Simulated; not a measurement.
# The cost of calculations on InH3OCl

InH3OCl has 6 atoms, and is taken here with a charge of +1 and with spin multiplicity 1. A run at the CCSD(T)/def2-TZVPP level (165 basis functions) finished in 45 s, on 2 threads of an Arm Neoverse V2. Every run below took under a minute.

Neighbour distances include: In–Cl 2.66 Å, In–O 1.91 Å, In–H 1.65 Å, Cl–H 1.30 Å. Single points, run with an electronic-structure code. Settings: def2-TZVPP (165 functions); core potential. Each run used 2 threads of an Arm Neoverse V2.
- PBE-D4: 1.6 s; energy −726.89829 hartree
- r²SCAN-D4: 3.8 s; energy −727.16669 hartree
- B3LYP-D4: 2.2 s; energy −727.25101 hartree
- PBE0-D4: 2.4 s; energy −726.93039 hartree, HOMO–LUMO gap 7.57 eV
- ωB97M-V: 7.5 s; energy −727.05704 hartree
- CCSD(T) (10 frozen orbitals): 45 s; energy −725.89937 hartree, correlation energy −0.76326 hartree

With matching settings and hardware, r²SCAN-D4 took about 2.3 times as long as PBE-D4, ωB97M-V about 4.6 times and CCSD(T) about 27 times.

The CCSD(T) run was launched with `dft run in.yaml --threads 2 --pin off --events-out ev --progress --plain --max-ram 4352MiB`.

Times are wall-clock times, each measured once on a host shared with other jobs, which makes it rough. The program was a development build of December 2026, and later builds may differ in speed. Unless noted, its times include a search for a lower state from other starts. The results hold for the settings shown, and need not be converged.
